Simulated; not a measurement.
What PBE and RPA@HF cost for C8H20N4O2Ti

C8H20N4O2Ti has 35 atoms, and is taken here with a charge of +1 and with spin multiplicity 2. A run at the RPA@HF/cc-pVDZ level (339 basis functions) took 16 s, on one NVIDIA H100 GPU and 2 threads of an AMD EPYC 7R13 (Zen 3). Every run below took under a minute.

Neighbour distances include: Ti–O 1.80 to 1.81 Å, Ti–N 2.07 to 2.30 Å, Ti–C 2.54 to 2.59 Å, C–O 1.39 to 1.40 Å. Single points, computed with an electronic-structure code. Settings: unrestricted; density fitting. Each run used one NVIDIA H100 GPU and 2 threads of an AMD EPYC 7R13 (Zen 3).

Method    Basis                      Energy (hartree)  Correlation energy (hartree)  Wall time  Notes
PBE-D4    def2-TZVP (599 functions)  −1534.96340       –                             5.5 s      no search from other starts; started from an earlier run
HSE06-D4  def2-TZVP (599 functions)  −1534.94034       –                             7.5 s      no search from other starts; started from an earlier run
PBE0-D4   def2-TZVP (599 functions)  −1534.98613       –                             7.0 s      no search from other starts
RPA@HF    cc-pVDZ (339 functions)    −1533.23643       −2.77100                      16 s       19 frozen orbitals

No ratio to PBE-D4/def2-TZVP is drawn for HSE06-D4/def2-TZVP, PBE0-D4/def2-TZVP or RPA@HF/cc-pVDZ, because of different settings or a start from an earlier run. ⟨S²⟩ of the unrestricted determinant reaches 0.99, against 0.75 for a pure spin state.

The RPA@HF/cc-pVDZ run was launched with:
    dft run in.yaml --threads 2 --pin off --events-out ev --progress --plain --max-ram 31744MiB --backend cuda --devices 0, --max-vram 18GiB

Each time is the wall time of a single run on a host shared with other jobs, which makes it rough. Other jobs may have used the GPU too. The program was a development build of December 2026, and later builds may differ in speed. Unless noted, its times include a search for a lower state from other starts. The results hold for the settings shown, and need not be converged.
